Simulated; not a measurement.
# How long does CCSD(T) take for C5H5OPS?

C5H5OPS (SMILES Oc1cpccc1S) has 13 atoms, and is taken here as neutral and with spin multiplicity 1. A run at the CCSD(T)/def2-SVP level (145 basis functions) needed 46 s, on 2 threads of an Arm Neoverse V2. Every run below took under a minute.

Neighbour distances include: C–S 1.77 Å, C–P 1.74 Å, C–O 1.36 Å, C–C 1.39 to 1.42 Å. Single points, run with an electronic-structure code. Each one ran with 2 threads of an Arm Neoverse V2.

| Method | Basis | Energy (hartree) | Correlation energy (hartree) | Wall time | Notes |
| --- | --- | --- | --- | --- | --- |
| MP2 | def2-TZVPP (340 functions) | −1006.83194 | −1.35028 | 19 s | 16 frozen orbitals |
| CCSD(T) | def2-SVP (145 functions) | −1006.10169 | −1.17989 | 46 s | 16 frozen orbitals |

No cost ratio is given, since the runs differ in settings.

Another geometry was used too. Neighbour distances include: C–S 1.76 Å, C–P 1.73 Å, C–O 1.37 Å, C–C 1.38 to 1.40 Å. Single point, computed with an electronic-structure code. Settings: def2-SVP (145 functions); no search from other starts. r²SCAN-D4 took 3.3 s on 2 threads of an Arm Neoverse V2. Result: energy −1007.67421 hartree, HOMO–LUMO gap 3.37 eV.

The CCSD(T)/def2-SVP run was launched with `dft run input.yaml --threads 2 --pin off --max-ram 5220MiB --events-out events.jsonl --progress --plain --runs-dir runs`.

Times are wall-clock times, each measured once on a shared host, where other jobs can slow it. The times of the program are those of a development build of December 2026. Unless noted, its times include a search for a lower state from other starts. The results hold for the settings shown, and need not be converged.
